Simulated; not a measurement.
# Timings for Sc2Ir6B: PBE, r²SCAN and more

The system is a crystal of composition Sc2Ir6B. A relaxation of cell and atoms at the r²SCAN level (9 atoms, 8×8×8 k mesh) finished in 31 s, on 2 threads of an AMD EPYC 9R45 (Zen 5). Every run below took under a minute.

Starting cell: 9 atoms, space group Fm-3m, edges of 5.698 Å, angles of 60°, 14.54 Å³ per atom. Relaxations of cell and atoms, computed with an electronic-structure code. Settings: an 8×8×8 k mesh; no spin polarisation. Each run used 2 threads of an AMD EPYC 9R45 (Zen 5).

| Method | Basis | Relaxed volume (Å³/atom) | Gap (eV) | Wall time |
| --- | --- | --- | --- | --- |
| PBE-D3(BJ) | PAW, 420 eV | 14.14 | none | 19 s |
| PBEsol | PAW, 420 eV | 14.07 | none | 17 s |
| r²SCAN | PAW, 500 eV | 14.28 | none | 31 s |

No ratio to PBE-D3(BJ) is drawn for r²SCAN, since the runs differ in settings.

The r²SCAN run was launched with `dft run input.yaml --threads 2 --pin off --max-ram 5120MiB --backend cpu --events-out ev --progress --plain --runs-dir out`.

Times are wall-clock times, each measured once on a host shared with other jobs, which makes it rough. The times of the program are those of a development build of December 2026. Results belong to these settings; their convergence is not shown here.
